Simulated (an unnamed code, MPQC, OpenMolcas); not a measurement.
# What BLYP and CCSD(T) cost for CH2BN

CH2BN (SMILES B1C=N1) has 5 atoms, and is taken here as neutral and with spin multiplicity 1. A run at the CCSD(T)/def2-QZVPP level (231 basis functions) took 6.0 min in the unnamed code, on 2 threads of an Arm Neoverse V2.

Neighbour distances include: C–N 1.30 Å, B–N 1.43 Å, B–C 1.44 Å, C–H 1.09 Å. Single points, computed with the unnamed code. Each run used 2 threads of an Arm Neoverse V2.

| Method | Basis | Energy (hartree) | Correlation energy (hartree) | HOMO–LUMO gap (eV) | Dipole (D) | Wall time | Notes |
| --- | --- | --- | --- | --- | --- | --- | --- |
| BLYP-D4 | def2-TZVPP (121 functions) | −118.86173 | – | 3.84 | – | 0.60 s |  |
| revPBE-D4 | def2-TZVPP (121 functions) | −118.87179 | – | 3.83 | – | 0.60 s |  |
| B97M-V | def2-TZVPP (121 functions) | −118.90055 | – | 4.58 | – | 2.5 s |  |
| r²SCAN-D4 | def2-TZVPP (121 functions) | −118.82177 | – | 4.32 | 1.66 | 1.4 s | also forces |
| HSE06-D4 | def2-TZVPP (121 functions) | −118.74120 | – | 5.64 | – | 0.85 s |  |
| PBE0-D4 | def2-TZVPP (121 functions) | −118.74816 | – | 6.44 | – | 0.70 s |  |
| ωB97X-V | def2-TZVPP (121 functions) | −118.86095 | – | 11.34 | – | 2.1 s |  |
| B2PLYP | def2-TZVPP (121 functions) | −118.79447 | – | – | – | 1.2 s | 3 frozen orbitals |
| RPA@PBE | def2-TZVPP (121 functions) | −118.84164 | −0.70434 | – | – | 1.4 s | 3 frozen orbitals |
| CCSD(T) | def2-TZVPP (121 functions) | −118.63222 | −0.47029 | – | – | 3.4 s | 3 frozen orbitals |
| CCSD(T) | def2-QZVPP (231 functions) | −118.66364 | −0.49629 | – | – | 6.0 min | 3 frozen orbitals |
| CCSDT | cc-pVDZ (52 functions) | −118.51636 | −0.39042 | – | – | 12 s | 3 frozen orbitals; density fitting |

At the same numerical settings on the same kind of machine, B2PLYP/def2-TZVPP took about 0.49 times as long as B97M-V/def2-TZVPP, RPA@PBE/def2-TZVPP about 0.55 times and CCSD(T)/def2-TZVPP about 1.4 times. A ratio under one can come from fewer iterations or a quieter host. No ratio to B97M-V/def2-TZVPP is drawn for some of the others, because of different settings or a very short run.

Another geometry was used too. Neighbour distances include: C–N 1.30 Å, B–N 1.44 Å, B–C 1.46 Å, C–H 1.07 Å. Single points, run with OpenMolcas 26.06. Settings: def2-SVP (52 functions). Each run used 1 thread of an Arm Neoverse V1.

| Method | Energy (hartree) | Correlation energy (hartree) | HOMO–LUMO gap (eV) | Dipole (D) | Notes |
| --- | --- | --- | --- | --- | --- |
| BP86 | −118.75358 | – | 3.78 | 1.52 | also forces |
| HF | −118.02508 | – | 14.44 | 1.86 | also forces |
| PBE0 | −118.61272 | – | 6.47 | 1.62 | also forces |
| MP2 | −118.38195 | −0.35687 | – | – | 3 frozen orbitals |

At the same numerical settings on the same kind of machine, PBE0 took about as long as BP86. No ratio to BP86 is drawn for MP2, since the runs differ in settings.

The geometry is the same as just above. Single points, computed with MPQC 2.3.1. Settings: started from an earlier run.

| Method | Basis | Energy (hartree) | Correlation energy (hartree) | HOMO–LUMO gap (eV) | Hardware | Notes |
| --- | --- | --- | --- | --- | --- | --- |
| BP86 | pcseg-1 (52 functions) | −118.82256 | – | 3.77 | 1 thread, Intel Xeon at 2.5 GHz (Skylake/Cascade Lake) |  |
| PBE0 | def2-SVP (52 functions) | −118.61272 | – | 6.47 | 1 thread, Arm Neoverse V2 | also forces |
| MP2 | DZP (Dunning) (58 functions) | −118.53096 | −0.39662 | – | 1 thread, Intel Xeon at 2.5 GHz (Skylake/Cascade Lake) | also forces |

No ratio to BP86/pcseg-1 is drawn for PBE0/def2-SVP or MP2, since the runs differ in hardware or settings.

The CCSD(T)/def2-QZVPP run was launched with `dft run in.yaml --threads 2 --pin off --events-out ev --progress --plain --max-ram 4352MiB`.

Times are wall-clock times, each measured once on a host shared with other jobs, which makes it rough. The unnamed code was a development build of December 2026, and later builds may differ in speed. Unless noted, its times include a search for a lower state from other starts. Results belong to these settings; their convergence is not shown here.
